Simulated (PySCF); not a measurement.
# How long does B3LYP take for C8H4F3N?

C8H4F3N (SMILES N#Cc1cccc(C(F)(F)F)c1) has 16 atoms, and is taken here as neutral and with spin multiplicity 1. A run at the B3LYP-D3(BJ)/ma-def2-SVP level (236 basis functions) finished in 21 s in PySCF, on 1 thread of an Arm Neoverse V1. Every run below took under a minute.

Neighbour distances: C–F 1.33 to 1.34 Å, C–N 1.16 Å, C–C 1.39 to 1.51 Å, C–H 1.09 Å. NMR calculation, computed with PySCF 2.14.0 (with in-house routines). Settings: pcSseg-1 (224 functions); density fitting; continuum solvent, dimethylsulfoxide. PBE0 took 38 s on 1 thread of an Intel Xeon Platinum 8375C (Ice Lake). Result: mean C shielding 51.2 ppm, mean H shielding 22.97 ppm, HOMO–LUMO gap 6.22 eV.

Neighbour distances: C–F 1.33 to 1.34 Å, C–N 1.16 Å, C–C 1.39 to 1.51 Å, C–H 1.09 Å. Single point, run with PySCF 2.14.0 (with in-house routines). Settings: ma-def2-SVP (236 functions); density fitting; continuum solvent, N,N-dimethylformamide. B3LYP-D3(BJ) took 21 s on 1 thread of an Arm Neoverse V1. Result: energy −661.10836 hartree, HOMO–LUMO gap 5.77 eV, dipole 5.20 D.

Each time is the wall time of a single run on a shared host, where other jobs can slow it. The results hold for the settings shown, and need not be converged.
